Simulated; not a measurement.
# The cost of calculations on C3H5Li

C3H5Li has 9 atoms, and is taken here as neutral and with spin multiplicity 1. A geometry optimisation at the PBE0-D4/def2-TZVP level (137 basis functions) needed 60 s, on 2 threads of an Arm Neoverse V1. Every run below took under five minutes.

Neighbour distances at the start: C–C 1.34 to 1.52 Å, Li–C 1.88 to 2.49 Å, C–H 1.09 Å. Geometry optimisations, computed with an electronic-structure code.

| Method | Basis | Energy (hartree) | Dipole (D) | Wall time | Hardware | Notes |
| --- | --- | --- | --- | --- | --- | --- |
| CAM-B3LYP | cc-pVDZ (81 functions) | −124.70655 | 4.51 | 52 s | 2 threads, Arm Neoverse V2 | unrestricted |
| PBE0-D4 | def2-TZVP (137 functions) | −124.66955 | 4.62 | 60 s | 2 threads, Arm Neoverse V1 |  |

No ratio is drawn from the two times, since the runs differ in hardware and settings.

The PBE0-D4/def2-TZVP run was launched with `dft run in.yaml --threads 2 --pin off --events-out ev --progress --plain --max-ram 4352MiB`.

Each time is the wall time of a single run on a shared host, where other jobs can slow it. The times of the program are those of a development build of December 2026. Unless noted, its times include a search for a lower state from other starts. Results belong to these settings; their convergence is not shown here.
